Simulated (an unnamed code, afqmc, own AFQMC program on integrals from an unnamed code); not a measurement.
# Ge4SiH9: results and run times by method

Ge4SiH9 has 14 atoms, and is taken here as neutral and with spin multiplicity 2. A run at the CCSD(T)/def2-TZVPP level (360 basis functions) finished in 19 s in the unnamed code, on one NVIDIA H100 GPU and 1 thread of an AMD EPYC 7R13 (Zen 3).

Neighbour distances: Ge–Ge 2.44 to 2.45 Å, Ge–Si 2.39 to 2.40 Å, Ge–H 1.54 to 1.55 Å, Si–H 1.50 Å. Single points, computed with the unnamed code. Settings: unrestricted. Hardware for each run: one NVIDIA H100 GPU and 1 thread of an AMD EPYC 7R13 (Zen 3).

| Method | Basis | Energy (hartree) | Correlation energy (hartree) | Wall time | Notes |
| --- | --- | --- | --- | --- | --- |
| PBE | def2-TZVP (283 functions) | −8601.51561 | – | 2.2 s |  |
| r²SCAN | def2-TZVP (283 functions) | −8602.88219 | – | 3.0 s |  |
| B3LYP | def2-TZVP (283 functions) | −8603.14905 | – | 2.7 s |  |
| PBE0 | def2-TZVP (283 functions) | −8601.77176 | – | 2.8 s |  |
| ωB97M-V | def2-TZVP (283 functions) | −8602.42473 | – | 6.5 s |  |
| B2PLYP | def2-TZVP (283 functions) | −8601.13797 | – | 3.2 s | 61 frozen orbitals |
| MP2 | def2-QZVPP (696 functions) | −8596.45113 | −0.60946 | 12 s | 61 frozen orbitals |
| CCSD(T) | def2-TZVPP (360 functions) | −8596.35125 | −0.68509 | 19 s | 61 frozen orbitals |

No ratio to PBE/def2-TZVP is drawn for the higher levels, because of different settings or searches for a lower state.

The geometry is the same as above. Single point, computed with afqmc (an in-house AFQMC program). Settings: def2-SVP (191 functions); unrestricted; 29 correlated electrons; integrals made beforehand. AFQMC/CISD (phaseless, with the CISD trial state; statistical error 0.57 millihartree) result: energy −8595.07784 hartree.

The CCSD(T)/def2-TZVPP run was launched with `dft run in.yaml --threads 1 --pin off --events-out ev --progress --plain --max-ram 16896MiB --backend cuda --devices 0, --max-vram 18GiB`.

Each time is the wall time of a single run on a shared host, where other jobs can slow it. Other jobs may have used the GPU too. The unnamed code was a development build of December 2026, and later builds may differ in speed. Unless noted, its times include a search for a lower state from other starts. Results belong to these settings; their convergence is not shown here.
